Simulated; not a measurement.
# What PBEsol and r²SCAN cost for V3Au

The system is a crystal of composition V3Au. A run at the r²SCAN level (4 atoms, 4×4×4 k mesh) needed 77 s, on 1 thread of an AMD EPYC (Zen 3).

Starting cell: 4 atoms, space group Im-3m, edges of 5.340 Å, angles of 109.5°, 29.30 Å³ per atom. Relaxation of cell and atoms, run with an electronic-structure code. Further output: populations. Settings: plane waves to 420 eV with PAW; a 6×6×6 k mesh; spin-polarised. PBEsol took 86 s on 1 thread of an Arm Neoverse V1. Result: relaxed volume 15.64 Å³/atom, no gap.

Another cell: 4 atoms, space group Im-3m, edges of 5.387 Å, angles of 109.5°, 30.09 Å³ per atom. Single point with forces, stress and populations, computed with an electronic-structure code. Settings: plane waves to 500 eV with PAW; a 4×4×4 k mesh; spin-polarised. r²SCAN took 77 s on 1 thread of an AMD EPYC (Zen 3). Result: no gap, pressure −11.6 GPa, net moment 11.15 μB.

The r²SCAN run was launched with `dft run input.yaml --threads 1 --pin off --max-ram 2560MiB --backend cpu --events-out ev --progress --plain --runs-dir out`.

Each time is the wall time of a single run on a host shared with other jobs, which makes it rough. The program was a development build of December 2026, and later builds may differ in speed. With spin, its times can include a search for a lower state. Some runs may not have reached the lowest state. The results hold for the settings shown, and need not be converged.
